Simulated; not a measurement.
# KGeCl3 at 7 levels of theory: results, times and hardware

The system is a crystal of composition KGeCl3. A run at the HSE06 level (5 atoms, 4×4×4 k mesh) needed 2.4 min, on 4 threads of an Arm Neoverse V1. Every run below took under five minutes.

Cell: 5 atoms, space group Cm, edges of 5.462, 5.462 and 5.384 Å, angles of 90.4°, 90.4° and 79.5°, 31.59 Å³ per atom. Single points with forces and stress, run with an electronic-structure code. Settings: no spin polarisation.

| Method | Basis | k mesh | Gap (eV) | Pressure (GPa) | Largest force (eV/Å) | Wall time | Hardware | Notes |
| --- | --- | --- | --- | --- | --- | --- | --- | --- |
| PBE | PAW, 420 eV | 4×4×4 | 1.98 | 1.4 | 0.274 | 4.5 s | 4 threads, Arm Neoverse N1 |  |
| r²SCAN | PAW, 500 eV | 6×6×6 | 2.30 | 0.5 | 0.011 | 21 s | 4 threads, Arm Neoverse V1 | also bands on a path |
| HF | PAW, 420 eV | 4×4×4 | 8.46 | 3.0 | 0.240 | 3.5 min | 4 threads, Arm Neoverse V1 | also bands on a path |
| HSE06 | PAW, 420 eV | 4×4×4 | 2.74 | 0.8 | 0.029 | 2.4 min | 4 threads, Arm Neoverse V1 | also bands on a path and fields on a grid |
| PBE0 | PAW, 420 eV | 4×4×4 | 3.42 | 0.8 | 0.034 | 2.5 min | 4 threads, Arm Neoverse V1 | also bands on a path |

With matching settings and hardware, PBE0 took about 0.71 times as long as HF. A ratio under one can come from fewer iterations or a quieter host. No ratio to HF is drawn for HSE06, since the runs differ in settings. The gap is 0.76 eV wider with HSE06 than with PBE.

Starting cell: 5 atoms, space group Cm, edges of 5.353, 5.353 and 5.324 Å, angles of 92.9°, 92.9° and 84.4°, 30.30 Å³ per atom. Relaxations of cell and atoms, run with an electronic-structure code. Settings: a 4×4×4 k mesh; no spin polarisation. Each run used 4 threads of an Arm Neoverse V1.

| Method | Basis | Relaxed volume (Å³/atom) | Gap (eV) | Wall time |
| --- | --- | --- | --- | --- |
| PBE-D4 | PAW, 420 eV | 30.89 | 1.63 | 20 s |
| r²SCAN+rVV10 | PAW, 500 eV | 31.59 | 2.28 | 2.5 min |

No cost ratio is given, since the runs differ in settings.

The HSE06 run was launched with `dft run input.yaml --threads 4 --pin off --max-ram 5529MiB --backend cpu --events-out ev --progress --plain --runs-dir out`.

Each time is the wall time of a single run on a shared host, where other jobs can slow it. The program was a development build of December 2026, and later builds may differ in speed. Gaps are read on the k mesh, which can miss the band edges. The results hold for the settings shown, and need not be converged.
